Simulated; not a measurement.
# Timings for SiAsN2H7: LDA, CCSD(T) and more

SiAsN2H7 (SMILES N[AsH]N[SiH3]) has 11 atoms, and is taken here as neutral and with spin multiplicity 1. A run at the CCSD(T)/def2-TZVPP level (250 basis functions) finished in 5.3 min, on 4 threads of an Arm Neoverse N1. Every run below took under ten minutes.

Neighbour distances include: As–N 1.84 to 1.85 Å, Si–N 1.72 Å, As–H 1.53 Å, Si–H 1.49 Å. Single points, computed with an electronic-structure code. Each run used 4 threads of an Arm Neoverse N1.

| Method | Basis | Energy (hartree) | Correlation energy (hartree) | HOMO–LUMO gap (eV) | Dipole (D) | Wall time | Notes |
| --- | --- | --- | --- | --- | --- | --- | --- |
| LDA | def2-TZVPP (250 functions) | −2633.77241 | – | 4.76 | – | 2.1 s |  |
| revPBE-D4 | def2-TZVPP (250 functions) | −2638.91142 | – | 4.87 | – | 3.3 s |  |
| B97M-V | def2-TZVPP (250 functions) | −2638.65779 | – | 5.37 | – | 15 s |  |
| r²SCAN-D4 | def2-TZVPP (250 functions) | −2639.06531 | – | 5.44 | 1.69 | 8.5 s | also forces |
| HSE06-D4 | def2-TZVPP (250 functions) | −2638.63234 | – | 6.21 | – | 6.5 s |  |
| PBE0-D4 | def2-TZVPP (250 functions) | −2638.64376 | – | 6.98 | – | 6.0 s |  |
| ωB97X-V | def2-TZVPP (250 functions) | −2638.87728 | – | 11.32 | – | 15 s |  |
| B2PLYP | def2-TZVPP (250 functions) | −2638.58117 | – | – | – | 10 s | 16 frozen orbitals |
| MP2 | def2-QZVPP (483 functions) | −2637.40423 | −1.15111 | – | – | 40 s | 16 frozen orbitals |
| RPA@PBE | def2-TZVPP (250 functions) | −2637.48764 | −1.36070 | – | – | 9.0 s | 16 frozen orbitals |
| CCSD(T) | def2-TZVPP (250 functions) | −2637.09166 | −0.89922 | – | – | 5.3 min | 16 frozen orbitals |

With matching settings and hardware, B2PLYP/def2-TZVPP took about 4.9 times as long as LDA/def2-TZVPP, RPA@PBE/def2-TZVPP about 4.4 times and CCSD(T)/def2-TZVPP about 150 times. No ratio to LDA/def2-TZVPP is drawn for r²SCAN-D4/def2-TZVPP or MP2/def2-QZVPP, since the runs differ in settings.

The CCSD(T)/def2-TZVPP run was launched with `dft run in.yaml --threads 4 --pin off --events-out ev --progress --plain --max-ram 10444MiB`.

Each time is the wall time of a single run on a shared host, where other jobs can slow it. The times of the program are those of a development build of December 2026. Unless noted, its times include a search for a lower state from other starts. Results belong to these settings; their convergence is not shown here.
